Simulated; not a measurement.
# C3HF5: results and run times by method

C3HF5 (SMILES FC=C(F)C(F)(F)F) has 9 atoms, and is taken here as neutral and with spin multiplicity 3, which need not be its ground state. A run at the PBE-QIDH/def2-mTZVP level (155 basis functions) needed 2.9 s, on 8 threads of an Arm Neoverse V1. Every run below took under ten seconds.

Neighbour distances: C–F 1.32 to 1.33 Å, C–C 1.32 to 1.50 Å, C–H 1.08 Å. Single point, computed with an electronic-structure code. Settings: def2-mTZVP (155 functions); unrestricted. PBE-QIDH (8 frozen orbitals) took 2.9 s on 8 threads of an Arm Neoverse V1. Result: energy −613.36761 hartree.

Another geometry was used too. Neighbour distances: C–F 1.32 to 1.34 Å, C–C 1.33 to 1.51 Å, C–H 1.08 Å. Single point, computed with an electronic-structure code. Settings: def2-SVP (117 functions); unrestricted; no search from other starts. r²SCAN-D4 took 5.1 s on 2 threads of an Arm Neoverse V1. Result: energy −613.20046 hartree.

The PBE-QIDH/def2-mTZVP run was launched with `dft run in.yaml --threads 8 --pin off --events-out ev --progress --plain --max-ram 18278MiB`.

Each time is the wall time of a single run on a shared host, where other jobs can slow it. The times of the program are those of a development build of December 2026. Unless noted, its times include a search for a lower state from other starts. The results hold for the settings shown, and need not be converged.
